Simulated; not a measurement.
# The cost of calculations on Li31AlCl32

The system is a supercell of composition Li31AlCl32. A run at the HSE06 level (64 atoms, 1×1×1 shifted k mesh) needed 2.7 min, on 7 threads of an Arm Neoverse V2. Every run below took under five minutes.

Cell: 64 atoms, edges of 10.133 Å, angles of 90°, 16.26 Å³ per atom. Single point with forces, populations and analysis of states, run with an electronic-structure code. Settings: plane waves to 420 eV with PAW; a 1×1×1 shifted k mesh; no spin polarisation; symmetry off. HSE06 took 2.7 min on 7 threads of an Arm Neoverse V2. Result: gap 4.10 eV, largest force 0.049 eV/Å.

Starting cell: 64 atoms, edges of 10.133 Å, angles of 90°, 16.26 Å³ per atom. Its atoms' positions may differ from those above. Relaxation of the atoms, run with an electronic-structure code. Further output: populations. Settings: plane waves to 420 eV with PAW; a 1×1×1 shifted k mesh; no spin polarisation; symmetry off. PBEsol took 24 s on 7 threads of an Arm Neoverse V2. Result: gap 3.11 eV.

The HSE06 run was launched with `dft run in.yaml --threads 7 --pin off --max-ram 13300MiB --runs-dir r --events-out ev --progress --plain`.

Each time is the wall time of a single run on a host shared with other jobs, which makes it rough. The times of the program are those of a development build of December 2026. Gaps lie between the cell's highest filled and lowest empty level on the k mesh. The results hold for the settings shown, and need not be converged.
